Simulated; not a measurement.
# Timings for C2H7GaO2: PBE, CCSD(T) and more

C2H7GaO2 (SMILES CO[CH2][GaH][OH]) has 12 atoms, and is taken here as neutral and with spin multiplicity 1. A run at the CCSD(T)/def2-TZVPP level (270 basis functions) finished in 5.6 min, on 4 threads of an Arm Neoverse V1. Every run below took under ten minutes.

Neighbour distances include: Ga–O 1.79 Å, Ga–C 1.99 Å, C–O 1.40 to 1.41 Å, Ga–H 1.57 Å. Single points, run with an electronic-structure code. Hardware for each run: 4 threads of an Arm Neoverse V1.

| Method | Basis | Energy (hartree) | Correlation energy (hartree) | HOMO–LUMO gap (eV) | Dipole (D) | Wall time | Notes |
| --- | --- | --- | --- | --- | --- | --- | --- |
| PBE-D4 | def2-TZVPP (270 functions) | −2155.26654 | – | 3.85 | 1.12 | 2.8 s | also forces |
| r²SCAN-D4 | def2-TZVPP (270 functions) | −2155.68952 | – | 4.36 | 1.19 | 5.5 s | also forces |
| PBE0-D4 | def2-TZVPP (270 functions) | −2155.31500 | – | 6.00 | – | 3.7 s |  |
| ωB97M-V | def2-TZVPP (270 functions) | −2155.62332 | – | 9.95 | 1.32 | 14 s | also forces |
| ωB97X-V | def2-TZVPP (270 functions) | −2155.57143 | – | 10.26 | – | 10 s |  |
| B2PLYP | def2-TZVPP (270 functions) | −2155.28442 | – | – | – | 7.0 s | 13 frozen orbitals |
| MP2 | def2-QZVPP (527 functions) | −2154.29941 | −1.37084 | – | – | 31 s | 13 frozen orbitals |
| CCSD(T) | def2-TZVPP (270 functions) | −2154.00580 | −1.12887 | – | – | 5.6 min | 13 frozen orbitals |

On like hardware and at like settings, r²SCAN-D4/def2-TZVPP took about 2.0 times as long as PBE-D4/def2-TZVPP, and ωB97M-V/def2-TZVPP about 4.8 times. No ratio to PBE-D4/def2-TZVPP is drawn for the other higher levels, since the runs differ in settings.

The CCSD(T)/def2-TZVPP run was launched with `dft run in.yaml --threads 4 --pin off --events-out ev --progress --plain --max-ram 10444MiB`.

Times are wall-clock times, each measured once on a host shared with other jobs, which makes it rough. The times of the program are those of a development build of December 2026. Unless noted, its times include a search for a lower state from other starts. The results hold for the settings shown, and need not be converged.
